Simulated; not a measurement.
# How long does CCSD(T) take for C3H11BO?

C3H11BO (SMILES CCC[BH2-][OH2+]) has 16 atoms, and is taken here as neutral and with spin multiplicity 1. A run at the CCSD(T)/def2-SVP level (125 basis functions) took 24 s, on 2 threads of an Arm Neoverse V2.

Neighbour distances include: B–O 1.70 Å, C–C 1.52 to 1.53 Å, B–C 1.60 Å, O–H 0.97 Å. Single points, computed with an electronic-structure code. Hardware for each run: 2 threads of an Arm Neoverse V2.

| Method | Basis | Energy (hartree) | Correlation energy (hartree) | Wall time | Notes |
| --- | --- | --- | --- | --- | --- |
| MP2 | def2-TZVPP (309 functions) | −220.53942 | −0.91479 | 11 s | 5 frozen orbitals |
| CCSD(T) | def2-SVP (125 functions) | −220.20645 | −0.82979 | 24 s | 5 frozen orbitals |

No cost ratio is given, since the runs differ in settings.

Another geometry was used too. Neighbour distances include: B–O 1.71 Å, C–C 1.52 to 1.53 Å, B–C 1.62 Å, O–H 0.96 Å. Single point, computed with an electronic-structure code. Settings: def2-SVP (125 functions); no search from other starts. r²SCAN-D4 took 2.5 s on 2 threads of an Arm Neoverse V2. Result: energy −220.69809 hartree, HOMO–LUMO gap 6.57 eV.

The CCSD(T)/def2-SVP run was launched with `dft run input.yaml --threads 2 --pin off --max-ram 5220MiB --events-out events.jsonl --progress --plain --runs-dir runs`.

Times are wall-clock times, each measured once on a host shared with other jobs, which makes it rough. The times of the program are those of a development build of December 2026. Unless noted, its times include a search for a lower state from other starts. The results hold for the settings shown, and need not be converged.
